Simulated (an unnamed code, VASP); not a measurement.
# Zn14SnS16 at 3 levels of theory: results, times and hardware

The system is a supercell of composition Zn14SnS16. A run at the r²SCANh level (31 atoms, 1×1×1 k mesh) finished in 20 min in VASP, with 1 MPI rank on an AMD EPYC 7R13 (Zen 3).

Cell: 31 atoms, edges of 9.429 Å, angles of 109.5°, 20.81 Å³ per atom. Single points with forces and stress, computed with VASP 6.6.1. Settings: a 1×1×1 k mesh; no spin polarisation.

| Method | Basis | Gap (eV) | Pressure (GPa) | Largest force (eV/Å) | Wall time | Hardware | Notes |
| --- | --- | --- | --- | --- | --- | --- | --- |
| PBE | PAW (S, Sn_d, Zn), 400 eV | – | 0.0 | 0.052 | 2.0 min | 1 MPI rank, AMD EPYC (Zen 5) | also fields on a grid |
| r²SCANh | PAW (S, Sn_d, Zn), 440 eV | 1.34 | −2.6 | 0.311 | 20 min | 1 MPI rank, AMD EPYC 7R13 (Zen 3) | PRECFOCK = Fast |

No cost ratio is given, since the runs differ in hardware and settings. The time of r²SCANh includes a first step with PBE, which took 2.8 min.

Cell: 31 atoms, edges of 9.429 Å, angles of 109.5°, 20.81 Å³ per atom. Its atoms' positions may differ from those above. Single points with forces, computed with the unnamed code. Settings: no spin polarisation. Hardware for each run: 8 threads of an Arm Neoverse V2.

| Method | Basis | k mesh | Gap (eV) | Largest force (eV/Å) |
| --- | --- | --- | --- | --- |
| PBE | PAW (an earlier set), 420 eV | 2×2×2 shifted | 1.76 | 0.096 |
| r²SCAN | PAW (an earlier set), 500 eV | 1×1×1 shifted | 2.05 | 0.224 |

Each step of the r²SCANh run was launched with `mpirun -np 1 vasp_gam > vasp.out`.

Times are wall-clock times, each measured once on a shared host, where other jobs can slow it. The unnamed code was a development build of December 2026. Gaps lie between the cell's highest filled and lowest empty level on the k mesh. The 1×1×1 mesh is coarse, and a denser one would cost more. Results belong to these settings; their convergence is not shown here.
